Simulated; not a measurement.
# Timings for CH3AuBCl: r²SCAN and PBE0

CH3AuBCl (SMILES C[B](Cl)[Au]) has 7 atoms, and is taken here as neutral and with spin multiplicity 3, which need not be its ground state. A run at the PBE0/def2-TZVPD level (190 basis functions) finished in 27 s, on 2 threads of an Intel Xeon at 2.7 GHz.

Neighbour distances: Au–B 2.01 Å, B–Cl 1.76 Å, B–C 1.56 Å, C–H 1.10 Å. Single point, run with an electronic-structure code. Settings: def2-TZVPD (190 functions); unrestricted; core potential. PBE0 took 27 s on 2 threads of an Intel Xeon at 2.7 GHz. Result: energy −660.43210 hartree.

Another geometry was used too. Neighbour distances: Au–B 2.00 Å, B–Cl 1.73 Å, B–C 1.59 Å, C–H 1.09 Å. Single point, computed with an electronic-structure code. Settings: def2-SVP (93 functions); unrestricted; no search from other starts; core potential. r²SCAN-D4 took 4.2 s on 2 threads of an Intel Xeon at 2.7 GHz. Result: energy −660.42313 hartree.

The PBE0/def2-TZVPD run was launched with `dft run input.yaml --threads 2 --pin off --max-ram 4350MiB --events-out events.jsonl --progress --plain --runs-dir runs`.

Each time is the wall time of a single run on a shared host, where other jobs can slow it. The times of the program are those of a development build of December 2026. Unless noted, its times include a search for a lower state from other starts. Results belong to these settings; their convergence is not shown here.
